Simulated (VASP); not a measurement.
How long does PBE0 take for LiBi3?

The system is a crystal of composition LiBi3. A run at the PBE0 level (4 atoms, 2×2×2 k mesh) needed 5.2 min in VASP, with 1 MPI rank on an AMD EPYC (Zen 5). Every run below took under ten minutes.

Cell: 4 atoms, space group Pm-3m, edges of 4.484 Å, angles of 90°, 22.54 Å³ per atom. Single point, computed with VASP 6.6.1. Settings: plane waves to 520 eV with PAW (Bi_d, Li_sv); an 8×8×8 k mesh; no spin polarisation. PBEsol took 46 s with 1 MPI rank on an Intel Xeon Platinum 8488C (Sapphire Rapids). Result: no gap.

Another cell: 4 atoms, space group Pm-3m, edges of 4.618 Å, angles of 90°, 24.62 Å³ per atom. Single point, run with VASP 6.6.1. Settings: plane waves to 650 eV with PAW (Bi_d, Li_sv); a 2×2×2 k mesh; no spin polarisation. PBE0 took 5.2 min with 1 MPI rank on an AMD EPYC (Zen 5). Result: no gap, pressure 11.8 GPa.

The time of PBE0 includes a first step with PBE, which took 12 s.

Each step of the PBE0 run was launched with:
    mpirun -np 1 vasp_std > vasp.out

Times are wall-clock times, each measured once on a shared host, where other jobs can slow it. The 2×2×2 mesh is coarse, and a denser one would cost more. The results hold for the settings shown, and need not be converged.
